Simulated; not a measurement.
# The cost of calculations on MoAl31As32

The system is a supercell of composition MoAl31As32 with a charge of +2 per cell. A run at the HSE06 level (64 atoms, 1×1×1 shifted k mesh) needed 1.8 min, on one NVIDIA GB300 GPU and 8 threads of an Arm Neoverse V2. Every run below took under five minutes.

Cell: 64 atoms, edges of 11.348 Å, angles of 90°, 22.83 Å³ per atom. Single point with forces, populations and analysis of states, computed with an electronic-structure code. Settings: plane waves to 420 eV with PAW; a 1×1×1 shifted k mesh; spin-polarised; symmetry off. HSE06 took 1.8 min on one NVIDIA GB300 GPU and 8 threads of an Arm Neoverse V2. Result: largest force 0.232 eV/Å.

At one k point in this cell, the results of HSE06 may be off.

Starting cell: 64 atoms, edges of 11.348 Å, angles of 90°, 22.83 Å³ per atom. Its atoms' positions may differ from those above. Relaxation of the atoms, run with an electronic-structure code. Further output: populations. Settings: plane waves to 420 eV with PAW; a 1×1×1 shifted k mesh; spin-polarised; symmetry off. PBEsol took 15 s on one NVIDIA GB300 GPU and 8 threads of an Arm Neoverse V2. Result: gap 0.05 eV, net moment 1.00 μB.

The HSE06 run was launched with `dft run in.yaml --threads 8 --pin off --max-ram 118750MiB --runs-dir r --events-out ev --progress --plain --backend cuda --devices 0,`.

Times are wall-clock times, each measured once on a shared host, where other jobs can slow it. Other jobs may have used the GPU too. The times of the program are those of a development build of December 2026. With spin, its times can include a search for a lower state. Gaps lie between the cell's highest filled and lowest empty level on the k mesh. Results belong to these settings; their convergence is not shown here.
